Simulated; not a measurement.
# What r²SCAN and CCSD(T) cost for C4H4O3S2

C4H4O3S2 (SMILES CS(=O)(=O)C(=C=S)C=O) has 13 atoms, and is taken here as neutral and with spin multiplicity 1. A run at the CCSD(T)/def2-SVP level (154 basis functions) finished in 57 s, on 4 threads of an Arm Neoverse V1. Every run below took under a minute.

Neighbour distances include: S–O 1.46 Å, C–S 1.55 to 1.83 Å, C–O 1.21 Å, C–C 1.33 to 1.48 Å. Single points, computed with an electronic-structure code. Hardware for each run: 4 threads of an Arm Neoverse V1.
- MP2 (def2-TZVPP, 357 functions; 17 frozen orbitals): 15 s; energy −1175.22156 hartree, correlation energy −1.69877 hartree
- CCSD(T) (def2-SVP, 154 functions; 17 frozen orbitals): 57 s; energy −1174.17998 hartree, correlation energy −1.44260 hartree

No cost ratio is given, since the runs differ in settings.

Another geometry was used too. Neighbour distances include: S–O 1.43 Å, C–S 1.54 to 1.85 Å, C–O 1.21 Å, C–C 1.30 to 1.44 Å. Single point, computed with an electronic-structure code. Settings: def2-SVP (154 functions); no search from other starts. r²SCAN-D4 took 2.4 s on 4 threads of an Arm Neoverse V1. Result: energy −1175.98639 hartree.

The CCSD(T)/def2-SVP run was launched with `dft run input.yaml --threads 4 --pin off --max-ram 7830MiB --events-out events.jsonl --progress --plain --runs-dir runs`.

Each time is the wall time of a single run on a host shared with other jobs, which makes it rough. The times of the program are those of a development build of December 2026. Unless noted, its times include a search for a lower state from other starts. The results hold for the settings shown, and need not be converged.
